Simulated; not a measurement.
C2H7ClGeSi2 at 2 levels of theory: results, times and hardware

C2H7ClGeSi2 (SMILES C=[C]1[SiH2][SiH2][GeH]1[Cl]) has 13 atoms, and is taken here as neutral and with spin multiplicity 3, which need not be its ground state. A run at the PBE0/def2-SVPD level (209 basis functions) finished in 18 s, on 4 threads of an Arm Neoverse V1. Every run below took under a minute.

Neighbour distances include: Ge–Cl 2.20 Å, Ge–Si 2.42 Å, Ge–C 1.98 Å, Si–Si 2.38 Å. Single point, run with an electronic-structure code. Settings: def2-SVPD (209 functions); unrestricted. PBE0 took 18 s on 4 threads of an Arm Neoverse V1. Result: energy −3195.10599 hartree.

Another geometry was used too. Neighbour distances include: Ge–Cl 2.14 Å, Ge–Si 2.41 Å, Ge–C 2.02 Å, Si–Si 2.35 Å. Single point, run with an electronic-structure code. Settings: def2-SVP (149 functions); unrestricted; no search from other starts. r²SCAN-D4 took 6.9 s on 4 threads of an Arm Neoverse V1. Result: energy −3195.70634 hartree.

The PBE0/def2-SVPD run was launched with:
    dft run input.yaml --threads 4 --pin off --max-ram 7830MiB --events-out events.jsonl --progress --plain --runs-dir runs

Each time is the wall time of a single run on a shared host, where other jobs can slow it. The times of the program are those of a development build of December 2026. Unless noted, its times include a search for a lower state from other starts. The results hold for the settings shown, and need not be converged.
